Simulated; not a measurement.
# What MP2 and CCSD(T) cost for GeSiH2ClF

GeSiH2ClF (SMILES [F][Ge]([SiH2+])[Cl]) has 6 atoms, and is taken here with a charge of +1 and with spin multiplicity 2. A run at the CCSD(T)/def2-SVP level (92 basis functions) needed 11 s, on 2 threads of an Intel Xeon Platinum 8375C (Ice Lake). Every run below took under a minute.

Neighbour distances: Ge–Cl 2.08 Å, Ge–Si 2.35 Å, Ge–F 1.70 Å, Si–H 1.48 Å. Single points, run with an electronic-structure code. Settings: unrestricted. Each run used 2 threads of an Intel Xeon Platinum 8375C (Ice Lake).

| Method | Basis | Energy (hartree) | Correlation energy (hartree) | Wall time | Notes |
| --- | --- | --- | --- | --- | --- |
| MP2 | def2-TZVPP (191 functions) | −2924.99060 | −0.75695 | 5.7 s | 20 frozen orbitals |
| CCSD(T) | def2-SVP (92 functions) | −2924.22082 | −0.64938 | 11 s | 20 frozen orbitals |

No cost ratio is given, since the runs differ in settings.

The CCSD(T)/def2-SVP run was launched with `dft run input.yaml --threads 2 --pin off --max-ram 4350MiB --events-out events.jsonl --progress --plain --runs-dir runs`.

Each time is the wall time of a single run on a host shared with other jobs, which makes it rough. The program was a development build of December 2026, and later builds may differ in speed. Unless noted, its times include a search for a lower state from other starts. Results belong to these settings; their convergence is not shown here.
